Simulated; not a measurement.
# The cost of calculations on Zn16GeSi15P32

The system is a supercell of composition Zn16GeSi15P32 with a charge of +1 per cell. A run at the HSE06 level (64 atoms, 1×1×1 shifted k mesh) needed 36 s, on one NVIDIA GB200 GPU and 8 threads of an Arm Neoverse V2. Every run below took under a minute.

Cell: 64 atoms, edges of 10.705, 10.705 and 10.445 Å, angles of 90°, 18.70 Å³ per atom. Single points with forces, populations and analysis of states, computed with an electronic-structure code. Settings: a 1×1×1 shifted k mesh; spin-polarised; symmetry off. Each one ran with one NVIDIA GB200 GPU and 8 threads of an Arm Neoverse V2.

| Method | Basis | Gap (eV) | Largest force (eV/Å) | Net moment (μB) | Wall time |
| --- | --- | --- | --- | --- | --- |
| r²SCAN | PAW, 500 eV | 0.08 | 0.154 | 0.96 | 6.0 s |
| HSE06 | PAW, 420 eV | – | 0.349 | – | 36 s |

No ratio is drawn from the two times, since the runs differ in settings. At one k point in this cell, the results of HSE06 may be off.

The HSE06 run was launched with `dft run in.yaml --threads 8 --pin off --max-ram 118750MiB --runs-dir r --events-out ev --progress --plain --backend cuda --devices 0, --max-vram 170GiB`.

Times are wall-clock times, each measured once on a shared host, where other jobs can slow it. Other jobs may have used the GPU too. The program was a development build of December 2026, and later builds may differ in speed. With spin, its times can include a search for a lower state. Gaps lie between the cell's highest filled and lowest empty level on the k mesh. The results hold for the settings shown, and need not be converged.
